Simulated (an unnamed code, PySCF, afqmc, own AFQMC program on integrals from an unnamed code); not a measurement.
# How long does AFQMC/CISD take for NbOF3?

NbOF3 (SMILES [O]=[Nb]([F])([F])[F]) has 5 atoms, and is taken here as neutral and with spin multiplicity 1. A run at the AFQMC/CISD/def2-TZVP level (164 basis functions) finished in 8.1 min in afqmc, on one NVIDIA H100 GPU and 2 threads of an AMD EPYC 7R13 (Zen 3), building on an earlier run.

Neighbour distances: Nb–F 1.86 Å, Nb–O 1.68 Å. Single points, run with the unnamed code. Settings: core potential. Each one ran with 4 threads of an Arm Neoverse V1.

| Method | Basis | Energy (hartree) | Correlation energy (hartree) | HOMO–LUMO gap (eV) | Dipole (D) | Notes |
| --- | --- | --- | --- | --- | --- | --- |
| LDA | def2-TZVPP (180 functions) | −429.67461 | – | 5.87 | – |  |
| revPBE-D4 | def2-TZVPP (180 functions) | −432.13757 | – | 5.92 | – |  |
| B97M-V | def2-TZVPP (180 functions) | −432.07240 | – | 6.44 | – |  |
| r²SCAN-D4 | def2-TZVPP (180 functions) | −432.07958 | – | 6.38 | 1.28 | also forces |
| HSE06-D4 | def2-TZVPP (180 functions) | −431.79767 | – | 7.64 | – |  |
| PBE0-D4 | def2-TZVPP (180 functions) | −431.81348 | – | 8.43 | – |  |
| ωB97X-V | def2-TZVPP (180 functions) | −432.02073 | – | 13.25 | – |  |
| PBE-QIDH | def2-TZVPP (180 functions) | −431.70677 | – | – | – | 4 frozen orbitals |
| MP2 | def2-QZVPP (309 functions) | −431.59452 | −1.59876 | – | – | 4 frozen orbitals |
| RPA@PBE | def2-TZVPP (180 functions) | −431.98115 | −2.10582 | – | – | 4 frozen orbitals |
| CCSD(T) | def2-TZVPP (180 functions) | −431.45467 | −1.48055 | – | – | 4 frozen orbitals |

Neighbour distances: Nb–F 1.86 Å, Nb–O 1.68 Å. Single point, run with afqmc (an in-house AFQMC program). Settings: def2-TZVP (164 functions); 32 correlated electrons; integrals made beforehand. AFQMC/CISD (phaseless, with the CISD trial state; statistical error 0.70 millihartree; time includes a release of the constraint) took 8.1 min on one NVIDIA H100 GPU and 2 threads of an AMD EPYC 7R13 (Zen 3). Result: energy −431.16538 hartree.

Neighbour distances: Nb–F 1.86 Å, Nb–O 1.68 Å. Single points, run with PySCF 2.14.0. Settings: def2-TZVPP (180 functions); core potential. Each run used 1 thread of an Arm Neoverse V1.

| Method | Energy (hartree) | Correlation energy (hartree) | HOMO–LUMO gap (eV) | Dipole (D) | Notes |
| --- | --- | --- | --- | --- | --- |
| PBE-D4 | −431.87832 | – | 5.90 | 1.23 |  |
| r²SCAN-D4 | −432.07958 | – | 6.38 | 1.28 |  |
| B3LYP-D4 | −432.21622 | – | 7.87 | 1.27 |  |
| B2PLYP | −431.91611 | – | – | – | 4 frozen orbitals |
| MP2 | −431.43540 | −1.46126 | – | – | 4 frozen orbitals |

No ratio to PBE-D4 is drawn for the higher levels, since the runs differ in settings.

Neighbour distances at the start: Nb–F 1.95 to 2.00 Å, Nb–O 1.86 Å. Geometry optimisations, run with the unnamed code. Settings: def2-SVP (87 functions); core potential.

| Method | Energy (hartree) | Dipole (D) | Hardware |
| --- | --- | --- | --- |
| PBE-D4 | −431.40086 | 1.33 | 4 threads, Arm Neoverse V1 |
| PBE0 | −431.32910 | 1.25 | 1 × NVIDIA H100 + 1 thread, AMD EPYC 7R13 (Zen 3) |

The AFQMC/CISD/def2-TZVP run was launched with `afqmc ham --method phaseless --trial cisd --walkers 600 --populations 10 --least-time 60 --time-step 0.005 --steps-per-block 50 --equilibration-blocks 40 --max-blocks 4000 --target-error 0.00034 --factor-cut 1e-05 --seed 9967 --release-times 0.24,0.48,0.8,1.2 --release-step 0.04 --release-every 5 --taylor-order 6`.

Times are wall-clock times, each measured once on a host shared with other jobs, which makes it rough. Other jobs may have used the GPU too. The results hold for the settings shown, and need not be converged.
